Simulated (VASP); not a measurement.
# Timings for Cs2B3N: PBE and r²SCAN

The system is a crystal of composition Cs2B3N. A run at the r²SCAN level (6 atoms, 5×5×4 k mesh) took 17 min in VASP, with 1 MPI rank on an Intel Xeon Platinum 8259CL (Cascade Lake).

Cell: 6 atoms, space group P6mm, edges of 5.129, 5.129 and 5.911 Å, angles of 90°, 90° and 120°, 22.44 Å³ per atom. Single points with forces and stress, run with VASP 6.6.1. Settings: plane waves to 520 eV with PAW (B, Cs_sv, N); no spin polarisation.

| Method | k mesh | Gap (eV) | Pressure (GPa) | Largest force (eV/Å) | Wall time | Hardware | Notes |
| --- | --- | --- | --- | --- | --- | --- | --- |
| PBE | 12×12×6 | none | 0.3 | 0.006 | 4.0 min | 1 MPI rank, Intel Xeon |  |
| r²SCAN | 5×5×4 | none | 0.6 | 0.063 | 17 min | 1 MPI rank, Intel Xeon Platinum 8259CL (Cascade Lake) | also bands on a path |

No ratio is drawn from the two times, since the runs differ in hardware and settings.

The r²SCAN run was launched with `mpirun -np 1 vasp_std > vasp.out`.

Each time is the wall time of a single run on a shared host, where other jobs can slow it. Results belong to these settings; their convergence is not shown here.
